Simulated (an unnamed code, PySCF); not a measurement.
# C4H11BClP: results and run times by method

C4H11BClP (SMILES CC(C)(C)B(P)Cl) has 18 atoms, and is taken here as neutral and with spin multiplicity 1. A run at the CCSD(T)/def2-SVP level (161 basis functions) finished in 32 s in the unnamed code, on 4 threads of an Intel Xeon Platinum 8259CL (Cascade Lake).

Neighbour distances include: B–Cl 1.78 Å, B–P 1.91 Å, C–C 1.54 to 1.55 Å, B–C 1.59 Å. Single points, computed with the unnamed code. Each run used 4 threads of an Intel Xeon Platinum 8259CL (Cascade Lake).

| Method | Basis | Energy (hartree) | Correlation energy (hartree) | Wall time | Notes |
| --- | --- | --- | --- | --- | --- |
| MP2 | def2-TZVPP (393 functions) | −984.08480 | −1.15728 | 14 s | 15 frozen orbitals |
| CCSD(T) | def2-SVP (161 functions) | −983.50961 | −1.04794 | 32 s | 15 frozen orbitals |

No cost ratio is given, since the runs differ in settings.

Another geometry was used too. Neighbour distances include: B–Cl 1.71 Å, B–P 1.90 Å, C–C 1.53 to 1.54 Å, B–C 1.61 Å. NMR calculation with field gradients and fields on a grid, run with PySCF 2.14.0 (with in-house routines). Settings: pcSseg-1 (188 functions); density fitting; PBE0. Result: mean C shielding 155.4 ppm, mean H shielding 30.40 ppm, HOMO–LUMO gap 6.06 eV.

Another geometry was used too. Neighbour distances include: B–Cl 1.71 Å, B–P 1.90 Å, C–C 1.54 Å, B–C 1.61 Å. Single point, run with the unnamed code. Settings: def2-SVP (161 functions); no search from other starts. r²SCAN-D4 took 2.3 s on 4 threads of an Intel Xeon Platinum 8259CL (Cascade Lake). Result: energy −984.94115 hartree.

The CCSD(T)/def2-SVP run was launched with `dft run input.yaml --threads 4 --pin off --max-ram 7830MiB --events-out events.jsonl --progress --plain --runs-dir runs`.

Each time is the wall time of a single run on a host shared with other jobs, which makes it rough. The unnamed code was a development build of December 2026, and later builds may differ in speed. Unless noted, its times include a search for a lower state from other starts. The results hold for the settings shown, and need not be converged.
